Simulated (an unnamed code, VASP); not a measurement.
HgTeF6 at 2 levels of theory: results, times and hardware

The system is a crystal of composition HgTeF6. A relaxation of cell and atoms at the r²SCAN+rVV10 level (8 atoms, 6×6×6 k mesh) needed 29 s in the unnamed code, on 4 threads of an Arm Neoverse V2.

Starting cell: 8 atoms, space group Fm-3m, edges of 6.169 Å, angles of 120°, 120° and 90°, 20.74 Å³ per atom. Relaxation of cell and atoms, computed with the unnamed code. Further output: fields on a grid. Settings: plane waves to 500 eV with PAW; a 6×6×6 k mesh; no spin polarisation. r²SCAN+rVV10 took 29 s on 4 threads of an Arm Neoverse V2. Result: relaxed volume 20.61 Å³/atom, gap 1.51 eV.

Starting cell: 8 atoms, edges of 6.132, 6.151 and 6.161 Å, angles of 119.6°, 119.8° and 90.6°, 20.62 Å³ per atom. Relaxation of cell and atoms, computed with VASP 6.6.1. Settings: plane waves to 600 eV with PAW (F, Hg, Te); a 4×4×4 k mesh; no spin polarisation; PBEsol. Result: relaxed volume 20.72 Å³/atom, gap 1.10 eV.

The r²SCAN+rVV10 run was launched with:
    dft run input.yaml --threads 4 --pin off --max-ram 4608MiB --backend cpu --events-out ev --progress --plain --runs-dir out

Each time is the wall time of a single run on a host shared with other jobs, which makes it rough. The times of the unnamed code are those of a development build of December 2026. Gaps are read on the k mesh, which can miss the band edges. Results belong to these settings; their convergence is not shown here.
